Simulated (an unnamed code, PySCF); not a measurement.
# How long does CCSD(T) take for C2H3ClSSi?

C2H3ClSSi (SMILES Cl[SiH2]C1=CS1) has 8 atoms, and is taken here as neutral and with spin multiplicity 1. A run at the CCSD(T)/def2-TZVPP level (230 basis functions) took 2.3 min in the unnamed code, on 2 threads of an Arm Neoverse V1.

Neighbour distances include: Si–Cl 2.05 Å, C–S 1.79 to 1.90 Å, Si–C 1.82 Å, C–C 1.28 Å. Single points, run with the unnamed code. Each one ran with 2 threads of an Arm Neoverse V1.

| Method | Basis | Energy (hartree) | Correlation energy (hartree) | HOMO–LUMO gap (eV) | Dipole (D) | Wall time | Notes |
| --- | --- | --- | --- | --- | --- | --- | --- |
| LDA | def2-TZVPP (230 functions) | −1221.19325 | – | 2.35 | – | 2.0 s |  |
| revPBE-D4 | def2-TZVPP (230 functions) | −1225.71729 | – | 2.46 | – | 3.2 s |  |
| B97M-V | def2-TZVPP (230 functions) | −1225.63880 | – | 2.87 | – | 14 s |  |
| r²SCAN-D4 | def2-TZVPP (230 functions) | −1225.80099 | – | 2.75 | 0.98 | 8.5 s | also forces |
| HSE06-D4 | def2-TZVPP (230 functions) | −1225.40257 | – | 3.75 | – | 6.0 s |  |
| PBE0-D4 | def2-TZVPP (230 functions) | −1225.42882 | – | 4.53 | – | 5.5 s |  |
| r²SCAN0-D4 | def2-TZVPP (230 functions) | −1225.77864 | – | 4.72 | – | 8.5 s |  |
| PBE-QIDH | def2-TZVPP (230 functions) | −1225.15279 | – | – | – | 10 s | 17 frozen orbitals |
| MP2 | def2-QZVPP (414 functions) | −1224.36056 | −0.85146 | – | – | 35 s | 17 frozen orbitals |
| RPA@PBE | def2-TZVPP (230 functions) | −1224.71869 | −1.30625 | – | – | 7.5 s | 17 frozen orbitals |
| CCSD(T) | def2-TZVPP (230 functions) | −1224.34862 | −0.87609 | – | – | 2.3 min | 17 frozen orbitals |

With matching settings and hardware, PBE-QIDH/def2-TZVPP took about 5.0 times as long as LDA/def2-TZVPP, RPA@PBE/def2-TZVPP about 3.8 times and CCSD(T)/def2-TZVPP about 70 times. No ratio to LDA/def2-TZVPP is drawn for r²SCAN-D4/def2-TZVPP or MP2/def2-QZVPP, since the runs differ in settings.

Neighbour distances include: Si–Cl 2.05 Å, C–S 1.79 to 1.90 Å, Si–C 1.82 Å, C–C 1.28 Å. Single points with forces, computed with PySCF 2.14.0. Each one ran with 1 thread of an Intel Xeon at 2.5 GHz (Skylake/Cascade Lake).

| Method | Basis | Energy (hartree) | Correlation energy (hartree) | HOMO–LUMO gap (eV) | Dipole (D) | Notes |
| --- | --- | --- | --- | --- | --- | --- |
| SVWN5 | def2-SVPD (142 functions) | −1220.73562 | – | 2.37 | 0.74 |  |
| r²SCAN | 6-311+G** (152 functions) | −1225.76977 | – | 2.77 | 0.79 |  |
| HF | def2-SVP (97 functions) | −1222.97925 | – | 11.03 | 0.83 |  |
| PBE0 | def2-SVP (97 functions) | −1224.93161 | – | 4.55 | 0.76 |  |
| MP2 | def2-TZVP (191 functions) | −1224.24292 | −0.77128 | – | – | 17 frozen orbitals |

The CCSD(T)/def2-TZVPP run was launched with `dft run in.yaml --threads 2 --pin off --events-out ev --progress --plain --max-ram 4352MiB`.

Times are wall-clock times, each measured once on a host shared with other jobs, which makes it rough. The times of the unnamed code are those of a development build of December 2026. Unless noted, its times include a search for a lower state from other starts. The results hold for the settings shown, and need not be converged.
